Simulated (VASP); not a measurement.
# What PBE and r²SCAN cost for K16SCl15

The system is a supercell of composition K16SCl15 with a charge of −1 per cell. A run at the r²SCAN level (32 atoms, 2×2×2 k mesh) took 2.4 min in VASP, on one NVIDIA H100 GPU and 1 MPI rank on an AMD EPYC 7R13 (Zen 3).

Cell: 32 atoms, edges of 10.279 Å, angles of 60°, 24.00 Å³ per atom. Single points with forces and stress, computed with VASP 6.6.1. Settings: a 2×2×2 k mesh; no spin polarisation.

| Method | Basis | Largest force (eV/Å) | Wall time | Hardware | Notes |
| --- | --- | --- | --- | --- | --- |
| PBE | PAW (Cl, K_sv, S), 400 eV | 0.009 | 18 min | 1 MPI rank, Intel Xeon Platinum 8259CL (Cascade Lake) |  |
| r²SCAN | PAW (Cl, K_sv, S), 440 eV | 0.016 | 2.4 min | 1 × NVIDIA H100 + 1 MPI rank, AMD EPYC 7R13 (Zen 3) | also field gradients |

No cost ratio is given, since the runs differ in hardware and settings. The time of r²SCAN includes a first step with PBE, which took 39 s.

Each step of the r²SCAN run was launched with `mpirun -np 1 vasp_std > vasp.out`.

Each time is the wall time of a single run on a host shared with other jobs, which makes it rough. Other jobs may have used the GPU too. Results belong to these settings; their convergence is not shown here.
